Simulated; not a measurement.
# How long does CCSD(T) take for C5H3NO2?

C5H3NO2 (SMILES N#CC1=CCOC1=O) has 11 atoms, and is taken here as neutral and with spin multiplicity 1. A run at the CCSD(T)/def2-SVP level (127 basis functions) took 36 s, on 2 threads of an Intel Xeon at 2.7 GHz. Every run below took under a minute.

Neighbour distances: C–O 1.19 to 1.42 Å, C–N 1.16 Å, C–C 1.35 to 1.50 Å, C–H 1.09 to 1.11 Å. Single points, computed with an electronic-structure code. Each run used 2 threads of an Intel Xeon at 2.7 GHz.

| Method | Basis | Energy (hartree) | Correlation energy (hartree) | Wall time | Notes |
| --- | --- | --- | --- | --- | --- |
| MP2 | def2-TZVPP (290 functions) | −396.80389 | −1.40939 | 13 s | 8 frozen orbitals |
| CCSD(T) | def2-SVP (127 functions) | −396.15483 | −1.22182 | 36 s | 8 frozen orbitals |

No ratio is drawn from the two times, since the runs differ in settings.

Another geometry was used too. Neighbour distances: C–O 1.19 to 1.41 Å, C–N 1.15 Å, C–C 1.34 to 1.50 Å, C–H 1.07 to 1.10 Å. Single point, run with an electronic-structure code. Settings: def2-SVP (127 functions); no search from other starts. r²SCAN-D4 took 2.4 s on 2 threads of an Intel Xeon at 2.7 GHz. Result: energy −396.99490 hartree.

The CCSD(T)/def2-SVP run was launched with `dft run input.yaml --threads 2 --pin off --max-ram 4350MiB --events-out events.jsonl --progress --plain --runs-dir runs`.

Each time is the wall time of a single run on a host shared with other jobs, which makes it rough. The program was a development build of December 2026, and later builds may differ in speed. Unless noted, its times include a search for a lower state from other starts. Results belong to these settings; their convergence is not shown here.
